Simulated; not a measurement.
# The cost of calculations on CH2ClGeSi

CH2ClGeSi (SMILES C=[Si]=[Ge+][Cl]) has 6 atoms, and is taken here with a charge of +1 and with spin multiplicity 1. A run at the r²SCAN-D4/def2-SVP level (92 basis functions) took 1.6 s, on 2 threads of an Arm Neoverse V2. Every run below took under ten seconds.

Neighbour distances: Ge–Cl 2.08 Å, Ge–Si 2.65 Å, Si–C 1.76 Å, C–H 1.08 Å. Single points, run with an electronic-structure code. Hardware for each run: 2 threads of an Arm Neoverse V2.
- r²SCAN-D4 (def2-SVP, 92 functions; no search from other starts): 1.6 s; energy −2865.06268 hartree, HOMO–LUMO gap 2.05 eV
- HF (STO-3G, 43 functions): 0.24 s; energy −2830.23887 hartree

No ratio is drawn from the two times, since the runs differ in settings.

The r²SCAN-D4/def2-SVP run was launched with `dft run input.yaml --threads 2 --pin off --max-ram 4350MiB --events-out events.jsonl --progress --plain --runs-dir runs`.

Each time is the wall time of a single run on a host shared with other jobs, which makes it rough. The program was a development build of December 2026, and later builds may differ in speed. Unless noted, its times include a search for a lower state from other starts. Results belong to these settings; their convergence is not shown here.
